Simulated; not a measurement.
InSi2H7O: results and run times by method

InSi2H7O (SMILES [SiH3][O][InH][SiH3]) has 11 atoms, and is taken here as neutral and with spin multiplicity 1. A run at the CCSD(T)/def2-SVP level (111 basis functions) needed 6.9 s, on 2 threads of an Intel Xeon 6975P-C (Granite Rapids).

Neighbour distances include: In–Si 2.57 Å, In–O 2.02 Å, Si–O 1.65 Å, In–H 1.73 Å. Single points, computed with an electronic-structure code. Settings: core potential. Each run used 2 threads of an Intel Xeon 6975P-C (Granite Rapids).

Method   Basis                       Energy (hartree)  Correlation energy (hartree)  Wall time  Notes
MP2      def2-TZVPP (263 functions)  −846.90274        −0.78346                      4.2 s      15 frozen orbitals
CCSD(T)  def2-SVP (111 functions)    −846.35642        −0.55125                      6.9 s      15 frozen orbitals

No cost ratio is given, since the runs differ in settings.

Another geometry was used too. Neighbour distances include: In–Si 2.59 Å, In–O 2.01 Å, Si–O 1.60 Å, In–H 1.78 Å. Single point, run with an electronic-structure code. Settings: def2-SVP (111 functions); no search from other starts; core potential. r²SCAN-D4 took 1.2 s on 2 threads of an Intel Xeon 6975P-C (Granite Rapids). Result: energy −848.30582 hartree, HOMO–LUMO gap 3.92 eV.

The CCSD(T)/def2-SVP run was launched with:
    dft run input.yaml --threads 2 --pin off --max-ram 4350MiB --events-out events.jsonl --progress --plain --runs-dir runs

Each time is the wall time of a single run on a shared host, where other jobs can slow it. The program was a development build of December 2026, and later builds may differ in speed. Unless noted, its times include a search for a lower state from other starts. The results hold for the settings shown, and need not be converged.
